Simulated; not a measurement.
# The cost of calculations on C6H3FSi

C6H3FSi has 11 atoms, and is taken here with a charge of +1 and with spin multiplicity 2. A run at the B2GP-PLYP/def2-TZVP level (272 basis functions) took 63 s, on 4 threads of an AMD EPYC 9R45 (Zen 5).

Neighbour distances: Si–F 1.59 Å, Si–C 1.81 Å, C–C 1.21 Å, C–H 1.07 Å. Single point with forces, computed with an electronic-structure code. Settings: def2-TZVP (272 functions); unrestricted. B2GP-PLYP (12 frozen orbitals) took 63 s on 4 threads of an AMD EPYC 9R45 (Zen 5). Result: energy −618.95256 hartree.

Another geometry was used too. Neighbour distances: Si–F 1.60 Å, Si–C 1.78 to 1.93 Å, C–C 1.15 to 1.28 Å, C–H 0.90 to 1.16 Å. The geometry need not be a minimum. Single point with forces, computed with an electronic-structure code. Settings: def2-TZVP (272 functions); unrestricted. ωB97X-V took 30 s on 4 threads of an AMD EPYC 9R45 (Zen 5). Result: energy −619.18769 hartree.

The B2GP-PLYP run was launched with `dft run in.yaml --threads 4 --pin off --events-out ev --progress --plain --max-ram 11315MiB`.

Times are wall-clock times, each measured once on a host shared with other jobs, which makes it rough. The program was a development build of December 2026, and later builds may differ in speed. Unless noted, its times include a search for a lower state from other starts. Results belong to these settings; their convergence is not shown here.
